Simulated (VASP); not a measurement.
# Timings for BaPrO3: PBE and r²SCAN

The system is a crystal of composition BaPrO3. A run at the r²SCAN+U level (5 atoms, 5×5×5 k mesh) needed 9.7 min in VASP, with 1 MPI rank on an Intel Xeon Platinum 8375C (Ice Lake).

Starting cell: 5 atoms, space group Pm-3m, edges of 4.446 Å, angles of 90°, 17.57 Å³ per atom. Relaxation of cell and atoms, computed with VASP 6.6.1. Further output: populations. Settings: plane waves to 600 eV with PAW (Ba_sv, O, Pr); a 4×4×4 k mesh; spin-polarised. PBE+U (U = 3.8 eV on Pr) took 3.9 min with 1 MPI rank on an Intel Xeon Platinum 8488C (Sapphire Rapids). Result: relaxed volume 17.67 Å³/atom, gap 1.93 eV, net moment 1.00 μB.

Another cell: 5 atoms, space group Pm-3m, edges of 4.434 Å, angles of 90°, 17.44 Å³ per atom. Single point with populations, run with VASP 6.6.1. Settings: plane waves to 800 eV with PAW (Ba_sv, O, Pr); a 5×5×5 k mesh; spin-polarised. r²SCAN+U (U = 5.98 eV on Pr) took 9.7 min with 1 MPI rank on an Intel Xeon Platinum 8375C (Ice Lake). Result: gap 2.30 eV, pressure 0.2 GPa, net moment 1.00 μB.

The time of r²SCAN+U includes a first step with PBE, which took 5.5 min.

Each step of the r²SCAN+U run was launched with `mpirun -np 1 vasp_std > vasp.out`.

Times are wall-clock times, each measured once on a shared host, where other jobs can slow it. Gaps are read on the k mesh, which can miss the band edges. Some runs may not have reached the lowest state. Results belong to these settings; their convergence is not shown here.
